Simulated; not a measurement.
How long does r²SCAN take for SnGeH2ClF2?

SnGeH2ClF2 has 7 atoms, and is taken here with a charge of +1 and with spin multiplicity 1. A run at the r²SCAN-D4/def2-SVP level (114 basis functions) took 2.6 s, on 2 threads of an Arm Neoverse V2. Every run below took under ten seconds.

Neighbour distances: Sn–F 2.04 to 2.28 Å, Ge–Cl 2.03 Å, Ge–F 2.19 Å, Ge–H 1.52 Å. Single points, computed with an electronic-structure code. Each one ran with 2 threads of an Arm Neoverse V2.

Method     Basis                     Energy (hartree)  HOMO–LUMO gap (eV)  Wall time  Notes
r²SCAN-D4  def2-SVP (114 functions)  −2951.62786       4.55                2.6 s      no search from other starts; core potential
HF         STO-3G (66 functions)     −8666.72797       –                   0.74 s

No cost ratio is given, since the runs differ in settings.

The r²SCAN-D4/def2-SVP run was launched with:
    dft run input.yaml --threads 2 --pin off --max-ram 4350MiB --events-out events.jsonl --progress --plain --runs-dir runs

Times are wall-clock times, each measured once on a host shared with other jobs, which makes it rough. The program was a development build of December 2026, and later builds may differ in speed. Unless noted, its times include a search for a lower state from other starts. Results belong to these settings; their convergence is not shown here.
